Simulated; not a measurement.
# How long does CCSD(T) take for CH4FGaOSi?

CH4FGaOSi has 9 atoms, and is taken here as neutral and with spin multiplicity 1. A run at the CCSD(T)/def2-TZVPP level (239 basis functions) finished in 3.5 min, on 4 threads of an Arm Neoverse V1. Every run below took under five minutes.

Neighbour distances include: Ga–F 1.81 Å, Si–C 1.73 Å, C–O 1.37 Å, Si–H 1.47 to 1.48 Å. No bond of normal length joins CH4OSi and GaF, which come within 2.73 Å. Single points, computed with an electronic-structure code. Hardware for each run: 4 threads of an Arm Neoverse V1.

| Method | Basis | Energy (hartree) | Correlation energy (hartree) | HOMO–LUMO gap (eV) | Dipole (D) | Wall time | Notes |
| --- | --- | --- | --- | --- | --- | --- | --- |
| PBE-D4 | def2-TZVPP (239 functions) | −2429.36003 | – | 3.12 | 3.37 | 2.9 s | also forces |
| r²SCAN-D4 | def2-TZVPP (239 functions) | −2429.87347 | – | 3.43 | 3.42 | 6.0 s | also forces |
| PBE0-D4 | def2-TZVPP (239 functions) | −2429.41685 | – | 4.84 | – | 3.8 s |  |
| ωB97M-V | def2-TZVPP (239 functions) | −2429.82195 | – | 8.70 | 3.32 | 14 s | also forces |
| ωB97X-V | def2-TZVPP (239 functions) | −2429.70875 | – | 8.92 | – | 9.5 s |  |
| B2PLYP | def2-TZVPP (239 functions) | −2429.39109 | – | – | – | 7.5 s | 17 frozen orbitals |
| MP2 | def2-QZVPP (450 functions) | −2428.11762 | −1.30744 | – | – | 29 s | 17 frozen orbitals |
| CCSD(T) | def2-TZVPP (239 functions) | −2427.80892 | −1.05804 | – | – | 3.5 min | 17 frozen orbitals |

With matching settings and hardware, r²SCAN-D4/def2-TZVPP took about 2.1 times as long as PBE-D4/def2-TZVPP, and ωB97M-V/def2-TZVPP about 4.6 times. No ratio to PBE-D4/def2-TZVPP is drawn for the other higher levels, since the runs differ in settings.

The CCSD(T)/def2-TZVPP run was launched with `dft run in.yaml --threads 4 --pin off --events-out ev --progress --plain --max-ram 10444MiB`.

Each time is the wall time of a single run on a host shared with other jobs, which makes it rough. The times of the program are those of a development build of December 2026. Unless noted, its times include a search for a lower state from other starts. Results belong to these settings; their convergence is not shown here.
